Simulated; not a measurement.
What PBE and PBE0 cost for Ga10As10H28

Ga10As10H28 has 48 atoms, and is taken here with a charge of +1 and with spin multiplicity 2. A run at the PBE0-D4/def2-TZVP level (1128 basis functions) finished in 37 s, on one NVIDIA H100 GPU and 11 threads of an AMD EPYC 7R13 (Zen 3).

Neighbour distances: Ga–As 2.43 to 2.52 Å, As–H 1.51 Å, Ga–H 1.56 to 1.57 Å. Single points, run with an electronic-structure code. Settings: def2-TZVP (1128 functions); unrestricted; no search from other starts; density fitting. Hardware for each run: one NVIDIA H100 GPU and 11 threads of an AMD EPYC 7R13 (Zen 3).

Method   Energy (hartree)  Wall time  Notes
PBE-D4   −41618.15209      14 s       started from an earlier run
PBE0-D4  −41619.22547      37 s

No ratio is drawn from the two times, since the runs differ in settings.

The PBE0-D4 run was launched with:
    dft run in.yaml --threads 11 --pin off --events-out ev --progress --plain --max-ram 110592MiB --backend cuda --devices 0, --max-vram 75GiB

Times are wall-clock times, each measured once on a shared host, where other jobs can slow it. The program was a development build of December 2026, and later builds may differ in speed. Results belong to these settings; their convergence is not shown here.
